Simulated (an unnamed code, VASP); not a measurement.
# RuFe: results and run times by method

The system is a crystal of composition RuFe. A run at the HSE06 level (2 atoms, 4×4×4 k mesh) finished in VASP, with 1 MPI rank on an AMD EPYC 7R13 (Zen 3).

Starting cell: 2 atoms, space group Pm-3m, edges of 2.923 Å, angles of 90°, 12.49 Å³ per atom. Relaxations of cell and atoms, run with the unnamed code. Further output: populations. Settings: a 6×6×6 k mesh; spin-polarised.
- PBE (plane waves to 420 eV with PAW): 7.7 s on 1 thread of an Arm Neoverse V1; relaxed volume 12.98 Å³/atom, no gap, net moment 3.09 μB
- r²SCAN (plane waves to 500 eV with PAW): 20 s on 1 thread of a virtual AMD Turin (Zen 5); relaxed volume 13.14 Å³/atom, no gap, net moment 4.00 μB

No cost ratio is given, since the runs differ in hardware and settings.

Another cell: 2 atoms, space group Pm-3m, edges of 2.948 Å, angles of 90°, 12.81 Å³ per atom. Single point with populations, run with VASP 6.6.1. Settings: plane waves to 520 eV with PAW (Fe, Ru_pv); a 4×4×4 k mesh; spin-polarised. HSE06 result: no gap, pressure 10.4 GPa, net moment 4.28 μB.

HSE06 includes a first step with PBE.

Each step of the HSE06 run was launched with `mpirun -np 1 vasp_std > vasp.out`.

Each time is the wall time of a single run on a host shared with other jobs, which makes it rough. The times of the unnamed code are those of a development build of December 2026. The 4×4×4 mesh is coarse, and a denser one would cost more. Some runs may not have reached the lowest state. The results hold for the settings shown, and need not be converged.
